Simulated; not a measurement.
# Timings for PH6O: PBE, CCSD(T) and more

PH6O (SMILES P.[OH3+]) has 8 atoms, and is taken here with a charge of +1 and with spin multiplicity 1. A run at the CCSD(T)/def2-TZVPPD level (190 basis functions) took 29 s, on 2 threads of an Arm Neoverse V1.

Neighbour distances: P–H 1.43 Å, O–H 0.97 to 1.03 Å. No bond of normal length joins H3O and PH3, which come within 1.91 Å. Single points, computed with an electronic-structure code. Each one ran with 2 threads of an Arm Neoverse V1.

| Method | Basis | Energy (hartree) | Correlation energy (hartree) | Wall time | Notes |
| --- | --- | --- | --- | --- | --- |
| PBE-D4 | def2-TZVPPD (190 functions) | −419.66451 | – | 1.7 s |  |
| revPBE-D4 | def2-TZVPPD (190 functions) | −419.83257 | – | 1.6 s |  |
| B97M-V | def2-TZVPPD (190 functions) | −419.79559 | – | 7.5 s |  |
| r²SCAN-D4 | def2-TZVPPD (190 functions) | −419.84212 | – | 3.3 s |  |
| HF | STO-3G (20 functions) | −413.96410 | – | 0.10 s |  |
| B3LYP-D4 | def2-TZVPPD (190 functions) | −419.94119 | – | 2.7 s |  |
| HSE06-D4 | def2-TZVPPD (190 functions) | −419.68622 | – | 2.6 s |  |
| ωB97M-V | def2-TZVPPD (190 functions) | −419.84183 | – | 7.0 s |  |
| B2PLYP | def2-TZVPPD (190 functions) | −419.72862 | – | 4.1 s | 6 frozen orbitals |
| MP2 | def2-QZVPPD (340 functions) | −419.31645 | −0.46878 | 12 s | 6 frozen orbitals |
| CCSD(T) | def2-TZVPPD (190 functions) | −419.32233 | −0.48806 | 29 s | 6 frozen orbitals |

On like hardware and at like settings, ωB97M-V/def2-TZVPPD took about 4.1 times as long as PBE-D4/def2-TZVPPD, B2PLYP/def2-TZVPPD about 2.4 times and CCSD(T)/def2-TZVPPD about 17 times. No ratio to PBE-D4/def2-TZVPPD is drawn for MP2/def2-QZVPPD, since the runs differ in settings.

The CCSD(T)/def2-TZVPPD run was launched with `dft run in.yaml --threads 2 --pin off --events-out ev --progress --plain --max-ram 5222MiB`.

Times are wall-clock times, each measured once on a shared host, where other jobs can slow it. The program was a development build of December 2026, and later builds may differ in speed. Unless noted, its times include a search for a lower state from other starts. Results belong to these settings; their convergence is not shown here.
